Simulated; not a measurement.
# Timings for C4H10Sn: LDA, CCSD(T) and more

C4H10Sn (SMILES C[CH2][Sn][CH2]C) has 15 atoms, and is taken here as neutral and with spin multiplicity 1. A run at the CCSD(T)/def2-TZVPP level (314 basis functions) needed 8.5 s, on one NVIDIA H100 GPU and 2 threads of an AMD EPYC 7R13 (Zen 3).

Neighbour distances: Sn–C 2.21 Å, C–C 1.52 Å, C–H 1.09 to 1.10 Å. Single points, run with an electronic-structure code. Settings: core potential. Each one ran with one NVIDIA H100 GPU and 2 threads of an AMD EPYC 7R13 (Zen 3).

| Method | Basis | Energy (hartree) | Correlation energy (hartree) | HOMO–LUMO gap (eV) | Dipole (D) | Wall time | Notes |
| --- | --- | --- | --- | --- | --- | --- | --- |
| LDA | def2-TZVPP (314 functions) | −370.91614 | – | 1.54 | – | 2.9 s |  |
| revPBE-D4 | def2-TZVPP (314 functions) | −372.81275 | – | 1.72 | – | 2.9 s |  |
| B97M-V | def2-TZVPP (314 functions) | −372.77939 | – | 1.82 | – | 4.3 s |  |
| r²SCAN-D4 | def2-TZVPP (314 functions) | −372.75693 | – | 1.97 | 0.48 | 2.8 s | also forces |
| HSE06-D4 | def2-TZVPP (314 functions) | −372.58135 | – | 2.60 | – | 4.0 s |  |
| PBE0-D4 | def2-TZVPP (314 functions) | −372.59397 | – | 3.35 | – | 2.3 s |  |
| r²SCANh-D4 | def2-TZVPP (314 functions) | −372.74055 | – | 2.60 | – | 3.9 s |  |
| B2PLYP | def2-TZVPP (314 functions) | −372.41272 | – | – | – | 6.0 s | 8 frozen orbitals |
| MP2 | def2-QZVPP (610 functions) | −371.96545 | −1.28568 | – | – | 7.0 s | 8 frozen orbitals |
| RPA@PBE | def2-TZVPP (314 functions) | −372.26953 | −1.65372 | – | – | 4.0 s | 8 frozen orbitals |
| CCSD(T) | def2-TZVPP (314 functions) | −371.78298 | −1.11237 | – | – | 8.5 s | 8 frozen orbitals |

No ratio to LDA/def2-TZVPP is drawn for the higher levels, because of different settings or a GPU on a shared host.

The CCSD(T)/def2-TZVPP run was launched with `dft run in.yaml --threads 2 --pin off --events-out ev --progress --plain --max-ram 20480MiB --backend cuda --devices 0, --max-vram 18GiB`.

Times are wall-clock times, each measured once on a shared host, where other jobs can slow it. Other jobs may have used the GPU too. The program was a development build of December 2026, and later builds may differ in speed. Unless noted, its times include a search for a lower state from other starts. Results belong to these settings; their convergence is not shown here.
